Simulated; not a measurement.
# The cost of calculations on Li2Rh3

The system is a crystal of composition Li2Rh3. A run at the r²SCAN level (5 atoms, 16×16×16 k mesh) took 1.7 min, on 1 thread of an Arm Neoverse V1. Every run below took under five minutes.

Cell: 5 atoms, space group I4/mmm, edges of 9.720 Å, angles of 163.8°, 163.8° and 23°, 14.32 Å³ per atom. Single points with forces and stress, computed with an electronic-structure code. Settings: a 16×16×16 k mesh; no spin polarisation. Each run used 1 thread of an Arm Neoverse V1.
- PBE (plane waves to 420 eV with PAW; also bands on a path, DOS, Bader charges, populations and fields on a grid): 3.0 min; no gap, pressure 0.0 GPa, largest force 0.000 eV/Å
- r²SCAN (plane waves to 500 eV with PAW): 1.7 min; no gap, pressure −3.3 GPa, largest force 0.208 eV/Å

No cost ratio is given, since the runs differ in settings.

The r²SCAN run was launched with `dft run input.yaml --threads 1 --pin off --max-ram 2560MiB --backend cpu --events-out ev --progress --plain --runs-dir out`.

Each time is the wall time of a single run on a shared host, where other jobs can slow it. The program was a development build of December 2026, and later builds may differ in speed. Results belong to these settings; their convergence is not shown here.
